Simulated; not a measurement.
# The cost of calculations on C2AgNO

C2AgNO has 5 atoms, and is taken here as neutral and with spin multiplicity 1. A run at the CCSD(T)/def2-TZVPP level (180 basis functions) took 53 s, on 2 threads of an AMD EPYC 9R45 (Zen 5), building on an earlier run. Every run below took under a minute.

Neighbour distances: Ag–C 2.02 to 2.04 Å, C–O 1.12 Å, C–N 1.16 Å. Single points, computed with an electronic-structure code. Settings: no search from other starts; core potential; started from an earlier run. Each run used 2 threads of an AMD EPYC 9R45 (Zen 5).

| Method | Basis | Energy (hartree) | Correlation energy (hartree) | HOMO–LUMO gap (eV) | Dipole (D) | Wall time | Notes |
| --- | --- | --- | --- | --- | --- | --- | --- |
| LDA | def2-TZVP (164 functions) | −351.33782 | – | 3.02 | – | 0.55 s |  |
| PBE-D4 | def2-TZVP (164 functions) | −353.04696 | – | 3.05 | – | 0.85 s |  |
| r²SCAN-D4 | def2-TZVP (164 functions) | −353.20009 | – | 3.47 | 7.77 | 1.8 s | also forces |
| HF | def2-TZVP (164 functions) | −351.25097 | – | 11.61 | – | 0.60 s |  |
| HSE06-D4 | def2-TZVP (164 functions) | −353.00291 | – | 4.58 | – | 1.2 s |  |
| PBE0-D4 | def2-TZVP (164 functions) | −353.01373 | – | 5.37 | – | 1.1 s |  |
| ωB97M-V | def2-TZVP (164 functions) | −353.14541 | – | 9.84 | – | 3.3 s |  |
| PBE-QIDH | def2-TZVP (164 functions) | −352.85662 | – | – | – | 2.0 s | 4 frozen orbitals |
| MP2 | def2-TZVP (164 functions) | −352.45551 | −1.20453 | – | – | 1.1 s | 4 frozen orbitals |
| RPA@PBE | def2-TZVP (164 functions) | −352.88769 | −1.70638 | – | – | 1.9 s | 4 frozen orbitals |
| CCSD(T) | def2-TZVPP (180 functions) | −352.66301 | −1.41120 | – | – | 53 s | 4 frozen orbitals |

No ratio to PBE-D4/def2-TZVP is drawn for the higher levels, because of different settings or a start from an earlier run.

The CCSD(T)/def2-TZVPP run was launched with `dft run in.yaml --threads 2 --pin off --events-out ev --progress --plain --max-ram 4352MiB`.

Times are wall-clock times, each measured once on a host shared with other jobs, which makes it rough. The program was a development build of December 2026, and later builds may differ in speed. Results belong to these settings; their convergence is not shown here.
